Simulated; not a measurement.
# How long does CCSD(T) take for C2H11GeNSi?

C2H11GeNSi (SMILES C[SiH](N)[CH2][GeH3]) has 16 atoms, and is taken here as neutral and with spin multiplicity 1. A run at the CCSD(T)/def2-SVP level (147 basis functions) needed 99 s, on 2 threads of an Intel Xeon at 2.5 GHz (Skylake/Cascade Lake).

Neighbour distances include: Ge–C 1.97 Å, Si–N 1.75 Å, Si–C 1.88 to 1.90 Å, Ge–H 1.55 to 1.56 Å. Single points, computed with an electronic-structure code. Hardware for each run: 2 threads of an Intel Xeon at 2.5 GHz (Skylake/Cascade Lake).

| Method | Basis | Energy (hartree) | Correlation energy (hartree) | Wall time | Notes |
| --- | --- | --- | --- | --- | --- |
| MP2 | def2-TZVPP (337 functions) | −2501.96561 | −0.96737 | 50 s | 17 frozen orbitals |
| CCSD(T) | def2-SVP (147 functions) | −2501.36288 | −0.88964 | 99 s | 17 frozen orbitals |

No ratio is drawn from the two times, since the runs differ in settings.

Another geometry was used too. Neighbour distances include: Ge–C 1.96 Å, Si–N 1.73 Å, Si–C 1.89 to 1.91 Å, Ge–H 1.50 Å. Single point, run with an electronic-structure code. Settings: def2-SVP (147 functions); no search from other starts. r²SCAN-D4 took 6.0 s on 2 threads of an Intel Xeon at 2.5 GHz (Skylake/Cascade Lake). Result: energy −2503.54614 hartree, HOMO–LUMO gap 6.63 eV.

The CCSD(T)/def2-SVP run was launched with `dft run input.yaml --threads 2 --pin off --max-ram 5220MiB --events-out events.jsonl --progress --plain --runs-dir runs`.

Each time is the wall time of a single run on a host shared with other jobs, which makes it rough. The times of the program are those of a development build of December 2026. Unless noted, its times include a search for a lower state from other starts. Results belong to these settings; their convergence is not shown here.
